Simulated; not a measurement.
# How long does PBE0 take for CH5InS?

CH5InS has 8 atoms, and is taken here as neutral and with spin multiplicity 3, which need not be its ground state. A run at the PBE0-D4/def2-TZVP level (148 basis functions) needed 6.5 s, on 4 threads of an Arm Neoverse N1.

Neighbour distances: In–S 2.40 Å, C–S 1.84 Å, In–H 1.72 Å, C–H 1.09 Å. Single points, run with an electronic-structure code. Settings: def2-TZVP (148 functions); unrestricted; no search from other starts; core potential. Each run used 4 threads of an Arm Neoverse N1.
- PBE-D4 (started from an earlier run): 4.8 s; energy −629.10211 hartree
- r²SCAN-D4 (started from an earlier run): 8.5 s; energy −629.35019 hartree
- PBE0-D4: 6.5 s; energy −629.14242 hartree

No ratio to PBE-D4 is drawn for r²SCAN-D4 or PBE0-D4, because of different settings or a start from an earlier run.

The PBE0-D4 run was launched with `dft run in.yaml --threads 4 --pin off --events-out ev --progress --plain --max-ram 3916MiB`.

Each time is the wall time of a single run on a host shared with other jobs, which makes it rough. The program was a development build of December 2026, and later builds may differ in speed. Results belong to these settings; their convergence is not shown here.
